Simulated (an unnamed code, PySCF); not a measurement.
# Timings for C4H5F3O: r²SCAN, CCSD(T) and more

C4H5F3O (SMILES COC=CC(F)(F)F) has 13 atoms, and is taken here as neutral and with spin multiplicity 1. A run at the CCSD(T)/def2-SVP level (137 basis functions) needed 20 s in the unnamed code, on 2 threads of an Intel Xeon 6975P-C (Granite Rapids).

Neighbour distances: C–F 1.34 to 1.35 Å, C–O 1.34 to 1.42 Å, C–C 1.34 to 1.49 Å, C–H 1.09 to 1.10 Å. Single points, computed with the unnamed code. Each one ran with 2 threads of an Intel Xeon 6975P-C (Granite Rapids).

| Method | Basis | Energy (hartree) | Correlation energy (hartree) | Wall time | Notes |
| --- | --- | --- | --- | --- | --- |
| MP2 | def2-TZVPP (318 functions) | −529.38303 | −1.62281 | 8.1 s | 8 frozen orbitals |
| CCSD(T) | def2-SVP (137 functions) | −528.46410 | −1.34233 | 20 s | 8 frozen orbitals |

No ratio is drawn from the two times, since the runs differ in settings.

Another geometry was used too. Neighbour distances: C–F 1.34 Å, C–O 1.33 to 1.41 Å, C–C 1.34 to 1.48 Å, C–H 1.09 to 1.10 Å. NMR calculation, run with PySCF 2.14.0 (with in-house routines). Settings: pcSseg-1 (161 functions); density fitting; continuum solvent, chloroform; WP04. Result: mean C shielding 57.4 ppm, mean H shielding 27.00 ppm, HOMO–LUMO gap 6.08 eV.

Another geometry was used too. Neighbour distances: C–F 1.34 to 1.35 Å, C–O 1.33 to 1.41 Å, C–C 1.33 to 1.49 Å, C–H 1.08 to 1.09 Å. Single point, computed with the unnamed code. Settings: def2-SVP (137 functions); no search from other starts. r²SCAN-D4 took 1.2 s on 2 threads of an Intel Xeon 6975P-C (Granite Rapids). Result: energy −529.51247 hartree, HOMO–LUMO gap 5.74 eV.

The CCSD(T)/def2-SVP run was launched with `dft run input.yaml --threads 2 --pin off --max-ram 5220MiB --events-out events.jsonl --progress --plain --runs-dir runs`.

Times are wall-clock times, each measured once on a shared host, where other jobs can slow it. The unnamed code was a development build of December 2026, and later builds may differ in speed. Unless noted, its times include a search for a lower state from other starts. Results belong to these settings; their convergence is not shown here.
